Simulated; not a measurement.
# What HF and r²SCAN cost for Si4H9

Si4H9 (SMILES [SiH4].[SiH][SiH2][SiH2]) has 13 atoms, and is taken here as neutral and with spin multiplicity 2. A run at the r²SCAN-D4/def2-SVP level (117 basis functions) needed 4.8 s, on 2 threads of an Intel Xeon Platinum 8259CL (Cascade Lake). Every run below took under ten seconds.

Neighbour distances: Si–Si 2.28 to 2.29 Å, Si–H 1.46 to 1.50 Å. No bond of normal length joins Si3H5 and SiH4, which come within 2.92 Å. Single points, computed with an electronic-structure code. Settings: unrestricted. Hardware for each run: 2 threads of an Intel Xeon Platinum 8259CL (Cascade Lake).
- r²SCAN-D4 (def2-SVP, 117 functions; no search from other starts): 4.8 s; energy −1162.75538 hartree
- HF (STO-3G, 45 functions): 1.6 s; energy −1147.51235 hartree

No cost ratio is given, since the runs differ in settings. ⟨S²⟩ of the unrestricted determinant reaches 1.01, against 0.75 for a pure spin state.

The r²SCAN-D4/def2-SVP run was launched with `dft run input.yaml --threads 2 --pin off --max-ram 4350MiB --events-out events.jsonl --progress --plain --runs-dir runs`.

Times are wall-clock times, each measured once on a shared host, where other jobs can slow it. The program was a development build of December 2026, and later builds may differ in speed. Unless noted, its times include a search for a lower state from other starts. Results belong to these settings; their convergence is not shown here.
